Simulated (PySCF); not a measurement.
# Timings for C7H14Se: PBE0 and B3LYP

C7H14Se (SMILES CC(C)C1CC[Se]C1) has 22 atoms, and is taken here as neutral and with spin multiplicity 1. An NMR calculation at the B3LYP/6-31G* level (158 basis functions) finished in 38 s in PySCF, on 1 thread of an AMD EPYC. Every run below took under a minute.

Neighbour distances: C–Se 1.98 Å, C–C 1.52 to 1.54 Å, C–H 1.09 to 1.10 Å. NMR calculations, run with PySCF 2.14.0 (with in-house routines). Settings: 6-31G* (158 functions); density fitting. Hardware for each run: 1 thread of an AMD EPYC.

| Method | Mean C shielding (ppm) | Mean H shielding (ppm) | HOMO–LUMO gap (eV) | Wall time |
| --- | --- | --- | --- | --- |
| B3LYP | 159.0 | 30.64 | 5.83 | 38 s |
| PBE0 | 164.4 | 30.57 | 6.29 | 55 s |

Each time is the wall time of a single run on a shared host, where other jobs can slow it. The results hold for the settings shown, and need not be converged.
